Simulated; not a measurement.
# The cost of calculations on Pd2H3

Pd2H3 has 5 atoms, and is taken here with a charge of +1 and with spin multiplicity 1. A run at the PBE0-D4/def2-TZVP level (98 basis functions) took 1.1 s, on 4 threads of an Intel Xeon 6975P-C (Granite Rapids). Every run below took under ten seconds.

Neighbour distances: Pd–Pd 2.57 Å, Pd–H 1.68 to 1.76 Å. Single points, run with an electronic-structure code. Settings: def2-TZVP (98 functions); core potential. Hardware for each run: 4 threads of an Intel Xeon 6975P-C (Granite Rapids).
- PBE-D4 (no search from other starts; started from an earlier run): 0.45 s; energy −257.31130 hartree
- r²SCAN-D4 (no search from other starts; started from an earlier run): 1.0 s; energy −257.35369 hartree
- PBE0-D4: 1.1 s; energy −257.23610 hartree, HOMO–LUMO gap 1.57 eV

No ratio to PBE-D4 is drawn for r²SCAN-D4 or PBE0-D4, because of different settings or a start from an earlier run.

The PBE0-D4 run was launched with `dft run in.yaml --threads 4 --pin off --events-out ev --progress --plain --max-ram 3916MiB`.

Times are wall-clock times, each measured once on a shared host, where other jobs can slow it. The program was a development build of December 2026, and later builds may differ in speed. Unless noted, its times include a search for a lower state from other starts. Results belong to these settings; their convergence is not shown here.
